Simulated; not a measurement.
# Timings for C6H6S: PBEsol, B3LYP and more

C6H6S (SMILES Sc1ccccc1) has 13 atoms, and is taken here as neutral and with spin multiplicity 3, which need not be its ground state. A run at the B3LYP/6-31G* level (121 basis functions) needed 59 s, on 1 thread of an Intel Xeon Platinum 8488C (Sapphire Rapids).

Neighbour distances: C–S 1.76 Å, C–C 1.38 to 1.39 Å, S–H 1.34 Å, C–H 1.08 Å. Single points, computed with an electronic-structure code.

| Method | Basis | Energy (hartree) | Dipole (D) | Wall time | Hardware | Notes |
| --- | --- | --- | --- | --- | --- | --- |
| PBEsol | def2-TZVPP (312 functions) | −628.28837 | 1.44 | 12 s | 1 × NVIDIA H100 + 2 threads, AMD EPYC 7R13 (Zen 3) | restricted open-shell; also forces |
| HF | 3-21G (79 functions) | −624.84136 | – | 9.6 s | 1 thread, Intel Xeon Platinum 8488C (Sapphire Rapids) | unrestricted |
| B3LYP | 6-31G* (121 functions) | −630.28299 | – | 59 s | 1 thread, Intel Xeon Platinum 8488C (Sapphire Rapids) | unrestricted |

No ratio to PBEsol/def2-TZVPP is drawn for B3LYP/6-31G*, since the runs differ in hardware and settings. ⟨S²⟩ of the unrestricted determinant reaches 2.35, against 2.00 for a pure spin state.

The B3LYP/6-31G* run was launched with `dft run molecule.yaml --threads 1 --pin off --max-ram 3480MiB --events-out events.jsonl --progress --plain --runs-dir runs`.

Each time is the wall time of a single run on a shared host, where other jobs can slow it. Other jobs may have used the GPU too. The program was a development build of December 2026, and later builds may differ in speed. Unless noted, its times include a search for a lower state from other starts. The results hold for the settings shown, and need not be converged.
